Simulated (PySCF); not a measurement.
# CH5NO3Si3: results and run times by method

CH5NO3Si3 (SMILES N#C[SiH]1O[SiH2]O[SiH2]O1) has 13 atoms, and is taken here as neutral and with spin multiplicity 1. An NMR calculation at the PBE0/pcSseg-1 level (182 basis functions) took 91 s in PySCF, on 1 thread of an Intel Xeon at 2.5 GHz. Every run below took under five minutes.

Neighbour distances: Si–O 1.65 to 1.67 Å, Si–C 1.86 Å, C–N 1.16 Å, Si–H 1.47 to 1.48 Å. NMR calculations, computed with PySCF 2.14.0 (with in-house routines). Settings: pcSseg-1 (182 functions); density fitting. Each one ran with 1 thread of an Intel Xeon at 2.5 GHz.
- PBE0 (also field gradients): 91 s; mean C shielding 57.8 ppm, mean H shielding 26.11 ppm, HOMO–LUMO gap 8.19 eV
- ωB97X-D: 87 s; mean C shielding 57.4 ppm, mean H shielding 26.35 ppm, HOMO–LUMO gap 11.92 eV

No ratio is drawn from the two times, since the runs differ in settings.

Each time is the wall time of a single run on a shared host, where other jobs can slow it. Results belong to these settings; their convergence is not shown here.
